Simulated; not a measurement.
# Timings for CH5BOS: HF and B3LYP

CH5BOS (SMILES CB(O)S) has 9 atoms, and is taken here as neutral and with spin multiplicity 3, which need not be its ground state. A run at the B3LYP/6-31G* level (74 basis functions) needed 34 s, on 1 thread of an Arm Neoverse V1.

Neighbour distances include: B–S 1.83 Å, B–O 1.36 Å, B–C 1.56 Å, S–H 1.34 Å. Single points, run with an electronic-structure code. Settings: unrestricted. Hardware for each run: 1 thread of an Arm Neoverse V1.

| Method | Basis | Energy (hartree) | Wall time |
| --- | --- | --- | --- |
| HF | 3-21G (50 functions) | −534.96421 | 3.9 s |
| B3LYP | 6-31G* (74 functions) | −539.24369 | 34 s |

No cost ratio is given, since the runs differ in settings.

The B3LYP/6-31G* run was launched with `dft run input.yaml --threads 1 --pin off --max-ram 2610MiB --events-out events.jsonl --progress --plain --runs-dir runs`.

Times are wall-clock times, each measured once on a shared host, where other jobs can slow it. The program was a development build of December 2026, and later builds may differ in speed. Unless noted, its times include a search for a lower state from other starts. Results belong to these settings; their convergence is not shown here.
